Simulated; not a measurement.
# CH4BSi: results and run times by method

CH4BSi has 7 atoms, and is taken here as neutral and with spin multiplicity 2. A run at the CCSD(T)/def2-TZVPP level (160 basis functions) finished in 44 s, on 2 threads of an Intel Xeon 6975P-C (Granite Rapids). Every run below took under a minute.

Neighbour distances: Si–C 1.89 Å, B–Si 1.97 Å, Si–H 1.50 Å, C–H 1.09 Å. Single points, run with an electronic-structure code. Settings: def2-TZVPP (160 functions); unrestricted. Hardware for each run: 2 threads of an Intel Xeon 6975P-C (Granite Rapids).

| Method | Energy (hartree) | Correlation energy (hartree) | Wall time | Notes |
| --- | --- | --- | --- | --- |
| PBE-D4 | −354.46208 | – | 4.5 s |  |
| r²SCAN-D4 | −354.63753 | – | 11 s |  |
| B3LYP-D4 | −354.74384 | – | 4.2 s |  |
| PBE0-D4 | −354.49888 | – | 6.0 s |  |
| ωB97M-V | −354.63789 | – | 18 s |  |
| CCSD(T) | −354.09644 | −0.40544 | 44 s | 7 frozen orbitals |

No ratio to PBE-D4 is drawn for the higher levels, because of different settings or searches for a lower state. ⟨S²⟩ of the unrestricted determinant reaches 1.47, against 0.75 for a pure spin state. The T1 diagnostic reaches 0.078, so coupled cluster is less dependable here than usual.

The CCSD(T) run was launched with `dft run in.yaml --threads 2 --pin off --events-out ev --progress --plain --max-ram 4352MiB`.

Times are wall-clock times, each measured once on a host shared with other jobs, which makes it rough. The program was a development build of December 2026, and later builds may differ in speed. Unless noted, its times include a search for a lower state from other starts. The results hold for the settings shown, and need not be converged.
